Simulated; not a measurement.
How long does MP2 take for C4Ti4?

C4Ti4 has 8 atoms, and is taken here as neutral and with spin multiplicity 5, which need not be its ground state. A run at the MP2/def2-TZVP level (304 basis functions) finished in 2.9 min, on 4 threads of an Arm Neoverse V1, building on an earlier run. Every run below took under five minutes.

Neighbour distances: Ti–Ti 2.48 to 3.72 Å, Ti–C 1.94 to 2.26 Å, C–C 1.32 to 1.45 Å. Single points, run with an electronic-structure code. Settings: unrestricted; no search from other starts. Each one ran with 4 threads of an Arm Neoverse V1.

Method     Basis                      Energy (hartree)  Correlation energy (hartree)  Wall time  Notes
PBE-D4     def2-TZVP (304 functions)  −3549.14598       –                             28 s       started from an earlier run
r²SCAN-D4  def2-TZVP (304 functions)  −3549.96551       –                             78 s       started from an earlier run
HF         6-31G (144 functions)      −3544.49755       –                             37 s
B3LYP-D4   6-31G (144 functions)      −3549.79391       –                             28 s
HSE06-D4   def2-TZVP (304 functions)  −3549.09335       –                             93 s       started from an earlier run
PBE0-D4    def2-TZVP (304 functions)  −3549.13181       –                             4.7 min    started from an earlier run
MP2        def2-TZVP (304 functions)  −3546.76461       −1.86353                      2.9 min    24 frozen orbitals; started from an earlier run

At the same numerical settings on the same kind of machine, B3LYP-D4/6-31G took about 0.76 times as long as HF/6-31G. A ratio under one can come from fewer iterations or a quieter host. No ratio to HF/6-31G is drawn for HSE06-D4/def2-TZVP, PBE0-D4/def2-TZVP or MP2/def2-TZVP, since the runs differ in settings. ⟨S²⟩ of the unrestricted determinant reaches 8.78, against 6.00 for a pure spin state.

The MP2/def2-TZVP run was launched with:
    dft run in.yaml --threads 4 --pin off --events-out ev --progress --plain --max-ram 6963MiB

Each time is the wall time of a single run on a shared host, where other jobs can slow it. The program was a development build of December 2026, and later builds may differ in speed. Results belong to these settings; their convergence is not shown here.
